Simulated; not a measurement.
What PBE and r²SCAN cost for Si24C23Sb

The system is a supercell of composition Si24C23Sb with a charge of +1 per cell. A run at the r²SCAN level (48 atoms, 4×4×2 k mesh) finished in 3.8 min, on 1 thread of an Arm Neoverse V1. Every run below took under ten minutes.

Starting cell: 48 atoms, edges of 6.190, 6.190 and 15.170 Å, angles of 90°, 90° and 120°, 10.49 Å³ per atom. Relaxation of the atoms, computed with an electronic-structure code. Further output: populations and field gradients. Settings: plane waves to 420 eV with PAW; a 4×4×2 k mesh; no spin polarisation. PBE took 6.5 min on 1 thread of an Arm Neoverse V1. Result: no gap.

Cell: 48 atoms, edges of 6.190, 6.190 and 15.170 Å, angles of 90°, 90° and 120°, 10.49 Å³ per atom. Its atoms' positions may differ from those above. Single point with forces, stress, populations and field gradients, run with an electronic-structure code. Settings: plane waves to 500 eV with PAW; a 4×4×2 k mesh; no spin polarisation. r²SCAN took 3.8 min on 1 thread of an Arm Neoverse V1. Result: no gap, largest force 0.231 eV/Å.

The r²SCAN run was launched with:
    dft run input.yaml --threads 1 --pin off --max-ram 3072MiB --backend cpu --events-out ev --progress --plain --runs-dir out

Times are wall-clock times, each measured once on a host shared with other jobs, which makes it rough. The program was a development build of December 2026, and later builds may differ in speed. The results hold for the settings shown, and need not be converged.
